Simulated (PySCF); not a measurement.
# C5H5F: results and run times by method

C5H5F (SMILES C#CC(F)=CC) has 11 atoms, and is taken here as neutral and with spin multiplicity 1. An NMR calculation at the B3LYP/pcSseg-2 level (286 basis functions) finished in 60 s in PySCF, on 1 thread of an Arm Neoverse N1.

Neighbour distances: C–F 1.34 Å, C–C 1.21 to 1.49 Å, C–H 1.07 to 1.10 Å. NMR calculations, computed with PySCF 2.14.0 (with in-house routines). Settings: pcSseg-2 (286 functions); density fitting.
- OPBE: 81 s on 1 thread of an Arm Neoverse N1; mean C shielding 95.0 ppm, mean H shielding 28.41 ppm, HOMO–LUMO gap 4.14 eV
- PBE: 78 s on 1 thread of an Arm Neoverse N1; mean C shielding 87.3 ppm, mean H shielding 28.38 ppm, HOMO–LUMO gap 4.09 eV
- B3LYP: 60 s on 1 thread of an Arm Neoverse N1; mean C shielding 86.9 ppm, mean H shielding 28.58 ppm, HOMO–LUMO gap 5.66 eV
- PBE0: 33 s on 1 thread of an Arm Neoverse V1; mean C shielding 91.4 ppm, mean H shielding 28.44 ppm, HOMO–LUMO gap 6.07 eV

With matching settings and hardware, B3LYP took about 0.77 times as long as PBE. A ratio under one can come from fewer iterations or a quieter host. No ratio to PBE is drawn for PBE0, since the runs differ in hardware.

Each time is the wall time of a single run on a host shared with other jobs, which makes it rough. Results belong to these settings; their convergence is not shown here.
